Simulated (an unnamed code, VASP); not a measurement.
# How long does HSE06 take for PaGe?

The system is a crystal of composition PaGe. A run at the HSE06 level (2 atoms, 6×6×6 k mesh) needed 4.5 min in the unnamed code, on 2 threads of an Arm Neoverse V1, building on an earlier run.

Cell: 2 atoms, space group Fm-3m, edges of 4.225 Å, angles of 60°, 26.66 Å³ per atom. Single points with forces, stress and populations, computed with the unnamed code. Settings: plane waves to 420 eV with PAW. Each one ran with 2 threads of an Arm Neoverse V1.

| Method | k mesh | Gap (eV) | Pressure (GPa) | Net moment (μB) | Wall time | Notes |
| --- | --- | --- | --- | --- | --- | --- |
| PBE+U | 8×8×8 | none | −6.3 | – | 3.5 s | U = 3 eV on Pa; no spin polarisation |
| HSE06 | 6×6×6 | none | −2.6 | 0.93 | 4.5 min | spin-polarised; started from an earlier run; also fields on a grid |

No ratio is drawn from the two times, since the runs differ in settings.

Another cell: 2 atoms, space group Fm-3m, edges of 4.135 Å, angles of 60°, 25.00 Å³ per atom. Single points with populations, computed with VASP 6.6.1. Settings: spin-polarised.

| Method | Basis | k mesh | Gap (eV) | Pressure (GPa) | Notes |
| --- | --- | --- | --- | --- | --- |
| PBE | PAW (Ge_d, Pa), 500 eV | 6×6×6 | none | −0.2 |  |
| r²SCAN | PAW (Ge_d, Pa), 800 eV | 10×10×10 | none | −0.8 | also fields on a grid |

The HSE06 run was launched with `dft run input.yaml --threads 2 --pin off --max-ram 3072MiB --backend cpu --events-out ev --progress --plain --runs-dir out`.

Times are wall-clock times, each measured once on a host shared with other jobs, which makes it rough. The unnamed code was a development build of December 2026, and later builds may differ in speed. With spin, its times can include a search for a lower state. The results hold for the settings shown, and need not be converged.
